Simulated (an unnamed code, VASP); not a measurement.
# How long does HSE06 take for NaVSe2?

The system is a crystal of composition NaVSe2. A run at the HSE06 level (4 atoms, 4×4×1 k mesh) needed 17 min in VASP, with 1 MPI rank on an Intel Xeon Platinum 8375C (Ice Lake).

Starting cell: 4 atoms, space group R3m, edges of 3.528, 3.528 and 7.664 Å, angles of 103.3°, 103.3° and 60°, 19.91 Å³ per atom. Relaxation of the atoms, computed with the unnamed code. Further output: DOS, Bader charges, populations and fields on a grid. Settings: plane waves to 420 eV with PAW; a 7×7×7 k mesh; no spin polarisation; started from an earlier run; PBE. Result: no gap.

The cell is the same as at the start above. Single point with forces, stress and fields on a grid, computed with VASP 6.6.1. Settings: plane waves to 400 eV with PAW (Na_pv, Se, V_sv); a 4×4×1 k mesh; no spin polarisation; symmetry off. HSE06 took 17 min with 1 MPI rank on an Intel Xeon Platinum 8375C (Ice Lake). Result: no gap, pressure 4.8 GPa, largest force 2.700 eV/Å.

The forces show that the atoms are well away from equilibrium. The time of HSE06 includes a first step with PBE, which took 10 s.

Each step of the HSE06 run was launched with `mpirun -np 1 vasp_std > vasp.out`.

Times are wall-clock times, each measured once on a host shared with other jobs, which makes it rough. The unnamed code was a development build of December 2026. The 4×4×1 mesh is coarse, and a denser one would cost more. The results hold for the settings shown, and need not be converged.
